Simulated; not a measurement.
# The cost of calculations on K2Br2

K2Br2 has 4 atoms, and is taken here as neutral and with spin multiplicity 3, which need not be its ground state. A run at the PBE0-D4/def2-TZVP level (162 basis functions) took 16 s, on 4 threads of an Arm Neoverse V1. Every run below took under a minute.

Neighbour distances: K–Br 3.05 Å, K–K 4.06 Å. Single points, computed with an electronic-structure code. Settings: def2-TZVP (162 functions); unrestricted; no search from other starts. Each run used 4 threads of an Arm Neoverse V1.
- PBE-D4 (started from an earlier run): 11 s; energy −6347.01467 hartree
- r²SCAN-D4 (started from an earlier run): 39 s; energy −6348.11449 hartree
- PBE0-D4: 16 s; energy −6347.27488 hartree

No ratio to PBE-D4 is drawn for r²SCAN-D4 or PBE0-D4, because of different settings or a start from an earlier run.

The PBE0-D4 run was launched with `dft run in.yaml --threads 4 --pin off --events-out ev --progress --plain --max-ram 3916MiB`.

Times are wall-clock times, each measured once on a host shared with other jobs, which makes it rough. The times of the program are those of a development build of December 2026. The results hold for the settings shown, and need not be converged.
